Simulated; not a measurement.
# How long does CCSD(T) take for C4H9NO2Si?

C4H9NO2Si (SMILES C=CCN(C=O)[SiH2]O) has 17 atoms, and is taken here as neutral and with spin multiplicity 1. A run at the CCSD(T)/def2-SVP level (161 basis functions) took 58 s, on 4 threads of an Arm Neoverse V1. Every run below took under a minute.

Neighbour distances include: Si–O 1.65 Å, Si–N 1.80 Å, C–O 1.22 Å, C–N 1.36 to 1.46 Å. Single points, run with an electronic-structure code. Hardware for each run: 4 threads of an Arm Neoverse V1.
- MP2 (def2-TZVPP, 385 functions; 12 frozen orbitals): 14 s; energy −651.48973 hartree, correlation energy −1.44985 hartree
- CCSD(T) (def2-SVP, 161 functions; 12 frozen orbitals): 58 s; energy −650.77992 hartree, correlation energy −1.27000 hartree

No ratio is drawn from the two times, since the runs differ in settings.

Another geometry was used too. Neighbour distances include: Si–O 1.60 Å, Si–N 1.78 Å, C–O 1.22 Å, C–N 1.34 to 1.45 Å. Single point, run with an electronic-structure code. Settings: def2-SVP (161 functions); no search from other starts. r²SCAN-D4 took 2.3 s on 4 threads of an Arm Neoverse V1. Result: energy −651.99055 hartree.

The CCSD(T)/def2-SVP run was launched with `dft run input.yaml --threads 4 --pin off --max-ram 7830MiB --events-out events.jsonl --progress --plain --runs-dir runs`.

Times are wall-clock times, each measured once on a host shared with other jobs, which makes it rough. The times of the program are those of a development build of December 2026. Unless noted, its times include a search for a lower state from other starts. The results hold for the settings shown, and need not be converged.
